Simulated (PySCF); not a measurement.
# C4H3F3N2S: results and run times by method

C4H3F3N2S (SMILES Nc1nc(C(F)(F)F)cs1) has 13 atoms, and is taken here as neutral and with spin multiplicity 1. An NMR calculation at the PBE0/pcSseg-2 level (409 basis functions) took 62 s in PySCF, on 2 threads of an AMD EPYC 7B13 (Zen 3). Every run below took under five minutes.

Neighbour distances include: C–S 1.72 to 1.74 Å, C–F 1.34 Å, C–N 1.30 to 1.36 Å, C–C 1.35 to 1.50 Å. NMR calculations, computed with PySCF 2.14.0 (with in-house routines). Settings: pcSseg-2 (409 functions); density fitting. Each one ran with 2 threads of an AMD EPYC 7B13 (Zen 3).

| Method | Mean C shielding (ppm) | Mean H shielding (ppm) | HOMO–LUMO gap (eV) | Wall time | Notes |
| --- | --- | --- | --- | --- | --- |
| KT3 | 46.5 | 26.31 | 4.07 | 67 s |  |
| B97-2 | 41.6 | 26.27 | 5.69 | 49 s |  |
| PBE0 | 39.9 | 26.13 | 5.97 | 62 s | also field gradients and fields on a grid |
| ωB97X-D | 38.1 | 26.26 | 9.49 | 69 s |  |

At the same numerical settings on the same kind of machine, ωB97X-D took about as long as KT3. No ratio to KT3 is drawn for PBE0, since the runs differ in settings.

Times are wall-clock times, each measured once on a host shared with other jobs, which makes it rough. Results belong to these settings; their convergence is not shown here.
